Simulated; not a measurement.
# What PBEsol and HSE06 cost for Zn15GaNO15

The system is a periodic cell of composition Zn15GaNO15. A run at the HSE06 level (96 atoms, 1×1×1 k mesh) needed 67 s, on one NVIDIA H100 GPU and 4 threads of an AMD EPYC 7R13 (Zen 3). Every run below took under five minutes.

Cell: 96 atoms, space group P1, edges of 9.694, 11.185 and 10.444 Å, angles of 90°, 11.80 Å³ per atom. Single point with forces, populations, fields on a grid and analysis of states, computed with an electronic-structure code. Settings: plane waves to 420 eV with PAW; a 1×1×1 k mesh; no spin polarisation. HSE06 took 67 s on one NVIDIA H100 GPU and 4 threads of an AMD EPYC 7R13 (Zen 3). Result: gap 1.35 eV, largest force 0.408 eV/Å.

Starting cell: 96 atoms, space group P1, edges of 9.681, 11.179 and 10.426 Å, angles of 90°, 11.75 Å³ per atom. Relaxation of the atoms and part of the cell, run with an electronic-structure code. Further output: populations. Settings: plane waves to 420 eV with PAW; a 1×1×1 shifted k mesh; no spin polarisation; symmetry off. PBEsol took 15 s on one NVIDIA H100 GPU and 4 threads of an AMD EPYC 7R13 (Zen 3). Result: relaxed volume 11.80 Å³/atom, gap 1.07 eV.

The HSE06 run was launched with `dft run in.yaml --threads 4 --pin off --max-ram 42750MiB --runs-dir r --events-out ev --progress --plain --backend cuda --devices 0, --max-vram 37GiB`.

Each time is the wall time of a single run on a shared host, where other jobs can slow it. Other jobs may have used the GPU too. The times of the program are those of a development build of December 2026. Gaps are read on the k mesh, which can miss the band edges. The results hold for the settings shown, and need not be converged.
